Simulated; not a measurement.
What PBE and r²SCAN cost for TaS3

The system is a crystal of composition TaS3. A relaxation of cell and atoms at the r²SCAN level (4 atoms, 6×6×6 k mesh) took 4.5 min, on 1 thread of an Arm Neoverse V2. Every run below took under five minutes.

Starting cell: 4 atoms, space group I4/mmm, edges of 5.493 Å, angles of 135.6°, 135.6° and 64.7°, 20.04 Å³ per atom. Relaxations of cell and atoms, run with an electronic-structure code. Settings: a 6×6×6 k mesh. Hardware for each run: 1 thread of an Arm Neoverse V2.

Method  Basis        Relaxed volume (Å³/atom)  Gap (eV)  Wall time  Notes
PBE     PAW, 420 eV  15.26                     none      30 s       no spin polarisation
r²SCAN  PAW, 500 eV  15.26                     none      4.5 min    spin-polarised; also populations

No ratio is drawn from the two times, since the runs differ in settings.

The r²SCAN run was launched with:
    dft run input.yaml --threads 1 --pin off --max-ram 3072MiB --backend cpu --events-out ev --progress --plain --runs-dir out

Each time is the wall time of a single run on a shared host, where other jobs can slow it. The times of the program are those of a development build of December 2026. Some runs may not have reached the lowest state. The results hold for the settings shown, and need not be converged.
